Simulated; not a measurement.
# CClF3: results and run times by method

The system is a crystal of composition CClF3. A relaxation of cell and atoms at the r²SCAN+rVV10 level (5 atoms, 10×10×10 k mesh) took 3.5 min, on 2 threads of an Arm Neoverse V2. Every run below took under five minutes.

Starting cell: 5 atoms, space group R3m, edges of 9.582 Å, angles of 17.1°, 13.21 Å³ per atom. Relaxation of cell and atoms, run with an electronic-structure code. Settings: plane waves to 500 eV with PAW; a 10×10×10 k mesh; no spin polarisation. r²SCAN+rVV10 took 3.5 min on 2 threads of an Arm Neoverse V2. Result: relaxed volume 12.42 Å³/atom, no gap.

Starting cell: 5 atoms, space group R3m, edges of 8.423 Å, angles of 23°, 16.03 Å³ per atom. Relaxation of cell and atoms, computed with an electronic-structure code. Settings: plane waves to 420 eV with PAW; an 8×8×8 k mesh; no spin polarisation. PBEsol took 2.1 min on 2 threads of an Arm Neoverse V2. Result: relaxed volume 13.21 Å³/atom, no gap.

The r²SCAN+rVV10 run was launched with `dft run input.yaml --threads 2 --pin off --max-ram 2211MiB --backend cpu --events-out ev --progress --plain --runs-dir out`.

Each time is the wall time of a single run on a host shared with other jobs, which makes it rough. The times of the program are those of a development build of December 2026. Results belong to these settings; their convergence is not shown here.
